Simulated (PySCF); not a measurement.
Timings for C3H9GdO3: BLYP, PBE0 and more

C3H9GdO3 has 16 atoms, and is taken here as neutral and with spin multiplicity 1. A run at the PBE0 level (162 basis functions) needed 12 s in PySCF, on 4 threads of an Arm Neoverse V2, building on an earlier run.

Neighbour distances: Gd–O 2.09 Å, C–O 1.39 Å, C–H 1.11 Å. Single points with forces, computed with PySCF 2.14.0. Settings: Gd lcecp-1-SVP with ECP53, O def2-SVP, C def2-SVP, H def2-SVP (162 functions); density fitting; 7 f electrons in the core, outside the multiplicity; started from an earlier run. Each run used 4 threads of an Arm Neoverse V2.

Method  Energy (hartree)  HOMO–LUMO gap (eV)  Dipole (D)  Wall time
BLYP    −381.05949        3.04                0.08        8.4 s
BP86    −381.26068        3.37                0.08        12 s
TPSS    −381.26155        3.54                0.08        14 s
PBE0    −380.80224        5.43                0.07        12 s

No ratio to BLYP is drawn for TPSS or PBE0, because of a start from an earlier run.

The PBE0 run was launched with:
    OMP_NUM_THREADS=4 python run.py

Each time is the wall time of a single run on a shared host, where other jobs can slow it. The results hold for the settings shown, and need not be converged.
